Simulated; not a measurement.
# Timings for LiAlGeSiH2: PBE0 and CCSD(T)

LiAlGeSiH2 has 6 atoms, and is taken here as neutral and with spin multiplicity 1. A run at the CCSD(T)/def2-TZVP level (148 basis functions) needed 22 s, on 2 threads of an Arm Neoverse V1. Every run below took under a minute.

Neighbour distances include: Ge–Si 2.22 Å, Al–Ge 2.63 Å, Al–Si 2.46 Å, Li–Si 2.47 Å. Single points, computed with an electronic-structure code. Hardware for each run: 2 threads of an Arm Neoverse V1.

| Method | Basis | Energy (hartree) | Correlation energy (hartree) | HOMO–LUMO gap (eV) | Dipole (D) | Wall time | Notes |
| --- | --- | --- | --- | --- | --- | --- | --- |
| PBE0 | def2-TZVPD (175 functions) | −2617.14413 | – | 3.60 | 5.79 | 6.6 s | also forces |
| CCSD(T) | def2-TZVP (148 functions) | −2615.34714 | −0.52800 | – | – | 22 s | 19 frozen orbitals |

No ratio is drawn from the two times, since the runs differ in settings.

The CCSD(T)/def2-TZVP run was launched with `dft run input.yaml --threads 2 --pin off --max-ram 4350MiB --events-out events.jsonl --progress --plain --runs-dir runs`.

Each time is the wall time of a single run on a shared host, where other jobs can slow it. The times of the program are those of a development build of December 2026. Unless noted, its times include a search for a lower state from other starts. Results belong to these settings; their convergence is not shown here.
